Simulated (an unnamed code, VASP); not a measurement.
# What HSE06 cost for TaMo15S32

The system is a slab of composition TaMo15S32. A run at the HSE06 level (48 atoms, 1×1×1 k mesh) needed 48 s in the unnamed code, on one NVIDIA GB200 GPU and 8 threads of an Arm Neoverse V2.

Cell: 48 atoms, edges of 12.562, 12.562 and 18.000 Å, angles of 90°, 90° and 120°. Single point with forces, populations and analysis of states, computed with the unnamed code. Settings: plane waves to 420 eV with PAW; a 1×1×1 k mesh; spin-polarised. HSE06 took 48 s on one NVIDIA GB200 GPU and 8 threads of an Arm Neoverse V2. Result: largest force 0.156 eV/Å.

At one k point in this cell, the results of HSE06 may be off.

The cell is the same as above. Single point with forces, stress, populations and fields on a grid, computed with VASP 6.6.1. Settings: plane waves to 400 eV with PAW (Mo_sv, S, Ta_pv); a 1×1×1 k mesh; spin-polarised. Result: largest force 0.017 eV/Å.

A busy host probably lengthened the run of PBEsol.

The HSE06 run was launched with `dft run in.yaml --threads 8 --pin off --max-ram 118750MiB --runs-dir r --events-out ev --progress --plain --backend cuda --devices 0, --max-vram 170GiB`.

Times are wall-clock times, each measured once on a shared host, where other jobs can slow it. Other jobs may have used the GPU too. The unnamed code was a development build of December 2026, and later builds may differ in speed. With spin, its times can include a search for a lower state. Results belong to these settings; their convergence is not shown here.
